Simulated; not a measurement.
# What PBE and HSE06 cost for W32S63

The system is a supercell of composition W32S63. A run at the HSE06 level (95 atoms, 1×1×1 shifted k mesh) took 42 s, on one NVIDIA H100 GPU and 4 threads of an AMD EPYC 7R13 (Zen 3), building on an earlier run. Every run below took under a minute.

Cell: 95 atoms, edges of 12.508, 12.508 and 12.165 Å, angles of 90°, 90° and 120°, 17.35 Å³ per atom. Single points with forces, run with an electronic-structure code. Settings: no spin polarisation. Each one ran with one NVIDIA H100 GPU and 4 threads of an AMD EPYC 7R13 (Zen 3).

| Method | Basis | k mesh | Gap (eV) | Largest force (eV/Å) | Wall time | Notes |
| --- | --- | --- | --- | --- | --- | --- |
| PBE | PAW (an earlier set), 420 eV | 2×2×2 shifted | 0.96 | 0.057 | 21 s | started from an earlier run; also populations and analysis of states |
| r²SCAN | PAW (an earlier set), 500 eV | 1×1×1 shifted | 1.30 | 0.302 | 7.8 s |  |
| HSE06 | PAW (an earlier set), 420 eV | 1×1×1 shifted | 1.75 | 0.551 | 42 s | started from an earlier run; also populations and analysis of states |

No ratio to PBE is drawn for r²SCAN or HSE06, since the runs differ in settings.

Each time is the wall time of a single run on a shared host, where other jobs can slow it. Other jobs may have used the GPU too. The times of the program are those of a development build of December 2026. Gaps lie between the cell's highest filled and lowest empty level on the k mesh. The results hold for the settings shown, and need not be converged.
